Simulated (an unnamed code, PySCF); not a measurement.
# The cost of calculations on C4H9BFN

C4H9BFN (SMILES NBC1CC(F)C1) has 16 atoms, and is taken here as neutral and with spin multiplicity 1. A run at the CCSD(T)/def2-SVP level (143 basis functions) finished in 35 s in the unnamed code, on 4 threads of an Arm Neoverse V1.

Neighbour distances include: C–F 1.37 Å, C–C 1.53 to 1.56 Å, B–N 1.39 Å, B–C 1.57 Å. Single points, computed with the unnamed code. Each run used 4 threads of an Arm Neoverse V1.

| Method | Basis | Energy (hartree) | Correlation energy (hartree) | Wall time | Notes |
| --- | --- | --- | --- | --- | --- |
| MP2 | def2-TZVPP (343 functions) | −336.66945 | −1.23485 | 9.3 s | 7 frozen orbitals |
| CCSD(T) | def2-SVP (143 functions) | −336.13577 | −1.08686 | 35 s | 7 frozen orbitals |

No cost ratio is given, since the runs differ in settings.

Another geometry was used too. Neighbour distances include: C–F 1.38 Å, B–N 1.38 Å, C–C 1.53 to 1.55 Å, B–C 1.60 Å. NMR calculation with field gradients and fields on a grid, computed with PySCF 2.14.0 (with in-house routines). Settings: pcSseg-1 (164 functions); density fitting; PBE0. Result: mean C shielding 142.2 ppm, mean H shielding 28.22 ppm, HOMO–LUMO gap 8.31 eV.

Another geometry was used too. Neighbour distances include: C–F 1.38 Å, C–C 1.53 to 1.55 Å, B–N 1.38 Å, B–C 1.59 Å. Single point, run with the unnamed code. Settings: def2-SVP (143 functions); no search from other starts. r²SCAN-D4 took 2.1 s on 4 threads of an Arm Neoverse V1. Result: energy −336.86113 hartree.

The CCSD(T)/def2-SVP run was launched with `dft run input.yaml --threads 4 --pin off --max-ram 7830MiB --events-out events.jsonl --progress --plain --runs-dir runs`.

Each time is the wall time of a single run on a shared host, where other jobs can slow it. The times of the unnamed code are those of a development build of December 2026. Unless noted, its times include a search for a lower state from other starts. The results hold for the settings shown, and need not be converged.
